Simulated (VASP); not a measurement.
# The cost of calculations on Co11Si24

The system is a supercell of composition Co11Si24. A run at the r²SCAN level (35 atoms, 3×3×2 k mesh) finished in 37 min in VASP, with 4 MPI ranks on an Intel Xeon Platinum 8559C (Emerald Rapids).

Cell: 35 atoms, edges of 7.581, 7.581 and 11.371 Å, angles of 60°, 13.20 Å³ per atom. Single points with forces and stress, computed with VASP 6.6.1. Settings: no spin polarisation.
- PBE (plane waves to 520 eV with PAW (Co, Si); 4×4×3 mesh): 84 min with 1 MPI rank on an AMD EPYC (Zen 5); no gap, pressure 0.8 GPa, largest force 0.075 eV/Å
- r²SCAN (plane waves to 580 eV with PAW (Co, Si); 3×3×2 mesh): 37 min with 4 MPI ranks on an Intel Xeon Platinum 8559C (Emerald Rapids); no gap, pressure −3.5 GPa, largest force 0.250 eV/Å

No ratio is drawn from the two times, since the runs differ in hardware and settings. The time of r²SCAN includes a first step with PBE, which took 16 min.

Each step of the r²SCAN run was launched with `mpirun -np 4 vasp_std > vasp.out`.

Each time is the wall time of a single run on a host shared with other jobs, which makes it rough. The results hold for the settings shown, and need not be converged.
